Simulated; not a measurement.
# What r²SCAN and CCSD(T) cost for Si3H3

Si3H3 (SMILES [Si]#[Si][SiH3]) has 6 atoms, and is taken here as neutral and with spin multiplicity 2. A run at the CCSD(T)/def2-SVP level (69 basis functions) finished in 18 s, on 1 thread of an Intel Xeon Platinum 8259CL (Cascade Lake).

Neighbour distances: Si–Si 2.15 to 2.34 Å, Si–H 1.49 Å. Single points, run with an electronic-structure code. Settings: unrestricted. Hardware for each run: 1 thread of an Intel Xeon Platinum 8259CL (Cascade Lake).

| Method | Basis | Energy (hartree) | Correlation energy (hartree) | Dipole (D) | Wall time | Notes |
| --- | --- | --- | --- | --- | --- | --- |
| PBE0 | def2-TZVPD (156 functions) | −869.81899 | – | 1.48 | 71 s | also forces |
| MP2 | def2-TZVPP (168 functions) | −868.75542 | −0.29883 | – | 68 s | 15 frozen orbitals |
| CCSD(T) | def2-SVP (69 functions) | −868.46926 | −0.31339 | – | 18 s | 15 frozen orbitals |

No ratio to PBE0/def2-TZVPD is drawn for MP2/def2-TZVPP or CCSD(T)/def2-SVP, since the runs differ in settings. ⟨S²⟩ of the unrestricted determinant reaches 1.26, against 0.75 for a pure spin state. The T1 diagnostic reaches 0.069, so coupled cluster is less dependable here than usual.

Another geometry was used too. Neighbour distances: Si–Si 2.15 to 2.28 Å, Si–H 1.49 Å. Single point, computed with an electronic-structure code. Settings: def2-SVP (69 functions); unrestricted; no search from other starts. r²SCAN-D4 took 6.3 s on 1 thread of an Intel Xeon Platinum 8259CL (Cascade Lake). Result: energy −869.80768 hartree.

The CCSD(T)/def2-SVP run was launched with `dft run input.yaml --threads 1 --pin off --max-ram 2610MiB --events-out events.jsonl --progress --plain --runs-dir runs`.

Times are wall-clock times, each measured once on a shared host, where other jobs can slow it. The times of the program are those of a development build of December 2026. Unless noted, its times include a search for a lower state from other starts. The results hold for the settings shown, and need not be converged.
